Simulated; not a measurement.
# What PBE and CCSDT(Q) cost for GeH3O

GeH3O has 5 atoms, and is taken here with a charge of +1 and with spin multiplicity 3, which need not be its ground state. A run at the CCSDT(Q)/cc-pVDZ level (56 basis functions) finished in 30 s, on 1 thread of an Intel Xeon 6975P-C (Granite Rapids). Every run below took under a minute.

Neighbour distances: Ge–O 1.79 Å, Ge–H 1.54 Å. Single points, run with an electronic-structure code. Each run used 1 thread of an Intel Xeon 6975P-C (Granite Rapids).

| Method | Basis | Energy (hartree) | Correlation energy (hartree) | Wall time | Notes |
| --- | --- | --- | --- | --- | --- |
| PBE | cc-pVDZ (56 functions) | −2153.13552 | – | 0.78 s | unrestricted |
| r²SCAN | cc-pVDZ (56 functions) | −2153.48342 | – | 2.1 s | unrestricted |
| HF | cc-pVDZ (56 functions) | −2151.53954 | – | 1.2 s | unrestricted |
| HSE06 | cc-pVDZ (56 functions) | −2153.17945 | – | 1.6 s | unrestricted |
| PBE0 | cc-pVDZ (56 functions) | −2153.18209 | – | 1.4 s | unrestricted |
| ωB97M-V | cc-pVDZ (56 functions) | −2153.37016 | – | 6.0 s | unrestricted |
| B2PLYP | cc-pVDZ (56 functions) | −2153.03569 | – | 2.7 s | 15 frozen orbitals; unrestricted |
| MP2 | cc-pVDZ (56 functions) | −2151.73813 | −0.19858 | 2.0 s | 15 frozen orbitals; unrestricted |
| RPA@PBE | cc-pVDZ (56 functions) | −2151.92838 | −0.47411 | 1.3 s | 15 frozen orbitals; unrestricted |
| FIC-NEVPT4(SD)(8,6) | 6-31G (44 functions) | −2151.33132 | – | 3.0 s | frozen core; restricted open-shell |
| CCSD(T) | cc-pVDZ (56 functions) | −2151.79175 | −0.25220 | 3.8 s | 15 frozen orbitals; unrestricted |
| CCSDT(Q) | cc-pVDZ (56 functions) | −2151.79449 | −0.25494 | 30 s | 15 frozen orbitals; unrestricted |

No ratio to PBE/cc-pVDZ is drawn for the higher levels, because of different settings or searches for a lower state. CCSDT(Q)/cc-pVDZ lies 2.74 millihartree below CCSD(T)/cc-pVDZ. The T1 diagnostic reaches 0.064, so coupled cluster is less dependable here than usual.

The CCSDT(Q)/cc-pVDZ run was launched with `dft run in.yaml --threads 1 --pin off --events-out ev --progress --plain --max-ram 2393MiB`.

Each time is the wall time of a single run on a host shared with other jobs, which makes it rough. The times of the program are those of a development build of December 2026. Unless noted, its times include a search for a lower state from other starts. Results belong to these settings; their convergence is not shown here.
